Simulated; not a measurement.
# What PBE and PBE0 cost for WB6

WB6 has 7 atoms, and is taken here as neutral and with spin multiplicity 3, which need not be its ground state. A run at the PBE0-D4/def2-TZVP level (226 basis functions) finished in 12 s, on 4 threads of an Arm Neoverse V2. Every run below took under a minute.

Neighbour distances: W–B 1.99 to 2.86 Å, B–B 1.57 to 1.76 Å. Single points, run with an electronic-structure code. Settings: def2-TZVP (226 functions); unrestricted; no search from other starts; core potential. Each one ran with 4 threads of an Arm Neoverse V2.

| Method | Energy (hartree) | Wall time | Notes |
| --- | --- | --- | --- |
| PBE-D4 | −215.81653 | 5.5 s | started from an earlier run |
| r²SCAN-D4 | −215.93550 | 27 s | started from an earlier run |
| PBE0-D4 | −215.77294 | 12 s |  |

No ratio to PBE-D4 is drawn for r²SCAN-D4 or PBE0-D4, because of different settings or a start from an earlier run.

The PBE0-D4 run was launched with `dft run in.yaml --threads 4 --pin off --events-out ev --progress --plain --max-ram 4787MiB`.

Times are wall-clock times, each measured once on a shared host, where other jobs can slow it. The times of the program are those of a development build of December 2026. The results hold for the settings shown, and need not be converged.
